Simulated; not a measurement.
# What B3LYP5 and HSE06 cost for CH2InNO

CH2InNO has 6 atoms, and is taken here with a charge of +1 and with spin multiplicity 2. A run at the HSE06-D3(BJ)-ATM/def2-TZVPD level (188 basis functions) needed 7.0 s, on 2 threads of an Arm Neoverse V1. Every run below took under ten seconds.

Neighbour distances include: In–O 2.15 Å, In–N 2.07 Å, In–C 2.59 Å, C–O 1.39 Å. The geometry need not be a minimum. Single point with forces, run with an electronic-structure code. Settings: STO-3G (44 functions); unrestricted. B3LYP5 took 2.4 s on 2 threads of an Arm Neoverse V1. Result: energy −5851.39699 hartree.

Another geometry was used too. Neighbour distances include: In–O 2.16 Å, In–N 2.13 Å, In–C 2.34 Å, C–O 1.29 Å. The geometry need not be a minimum. Single point, computed with an electronic-structure code. Settings: def2-TZVPD (188 functions); unrestricted; no search from other starts; core potential. HSE06-D3(BJ)-ATM took 7.0 s on 2 threads of an Arm Neoverse V1. Result: energy −358.87467 hartree.

The HSE06-D3(BJ)-ATM/def2-TZVPD run was launched with `dft run in.yaml --threads 2 --pin off --events-out ev --progress --plain --max-ram 4352MiB`.

Times are wall-clock times, each measured once on a shared host, where other jobs can slow it. The program was a development build of December 2026, and later builds may differ in speed. Unless noted, its times include a search for a lower state from other starts. Results belong to these settings; their convergence is not shown here.
